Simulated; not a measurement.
Timings for NaH2: PBE, CCSD(T) and more

NaH2 has 3 atoms, and is taken here with a charge of −1 and with spin multiplicity 1. A run at the CCSD(T)/def2-TZVPD level (53 basis functions) finished in 0.40 s, on 4 threads of an Arm Neoverse V1, building on an earlier run. Every run below took under ten seconds.

Neighbour distances: H–H 0.75 Å. No bond of normal length joins Na and H2, which come within 3.95 Å. Single points, computed with an electronic-structure code. Settings: def2-TZVPD (53 functions). Each run used 4 threads of an Arm Neoverse V1.

Method     Energy (hartree)  Correlation energy (hartree)  HOMO–LUMO gap (eV)  Wall time  Notes
PBE-D4     −163.34882        –                             0.88                0.25 s     no search from other starts; started from an earlier run
r²SCAN-D4  −163.43033        –                             1.18                0.65 s     no search from other starts; started from an earlier run
PBE0-D4    −163.36418        –                             1.54                0.30 s
CCSD(T)    −163.20942        −0.23449                      –                   0.40 s     1 frozen orbital; no search from other starts; started from an earlier run

No ratio to PBE-D4 is drawn for r²SCAN-D4, PBE0-D4 or CCSD(T), because of different settings or a start from an earlier run. The highest filled level lies above zero in at least one run, where the extra charge is then held only by the finite basis.

The CCSD(T) run was launched with:
    dft run in.yaml --threads 4 --pin off --events-out ev --progress --plain --max-ram 3916MiB

Times are wall-clock times, each measured once on a host shared with other jobs, which makes it rough. The times of the program are those of a development build of December 2026. Unless noted, its times include a search for a lower state from other starts. Results belong to these settings; their convergence is not shown here.
